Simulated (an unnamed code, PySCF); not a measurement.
# What r²SCAN cost for C4H3F3Se

C4H3F3Se (SMILES CC(=[Se])C(F)=C(F)F) has 11 atoms, and is taken here as neutral and with spin multiplicity 1.

Neighbour distances: C–Se 1.78 Å, C–F 1.32 to 1.35 Å, C–C 1.35 to 1.49 Å, C–H 1.09 Å. Single points, run with the unnamed code. Hardware for each run: 4 threads of an Arm Neoverse V1.
- r²SCAN-D4 (def2-SVP, 145 functions; no search from other starts): 2.1 s; energy −2854.39787 hartree
- HF (STO-3G, 56 functions): 0.30 s; energy −2818.95908 hartree

No ratio is drawn from the two times, since the runs differ in settings.

Another geometry was used too. Neighbour distances: C–Se 1.78 Å, C–F 1.31 to 1.35 Å, C–C 1.35 to 1.49 Å, C–H 1.09 Å. TDDFT calculation with polarisability and fields on a grid, run with PySCF 2.14.0 (with in-house routines). Settings: def2-SVPD (214 functions); density fitting; PBE0 (6 singlets and 2 triplets). Result: lowest singlet excitation 1.75 eV, HOMO–LUMO gap 3.27 eV.

The r²SCAN-D4/def2-SVP run was launched with `dft run input.yaml --threads 4 --pin off --max-ram 7830MiB --events-out events.jsonl --progress --plain --runs-dir runs`.

Times are wall-clock times, each measured once on a host shared with other jobs, which makes it rough. The times of the unnamed code are those of a development build of December 2026. Unless noted, its times include a search for a lower state from other starts. The results hold for the settings shown, and need not be converged.
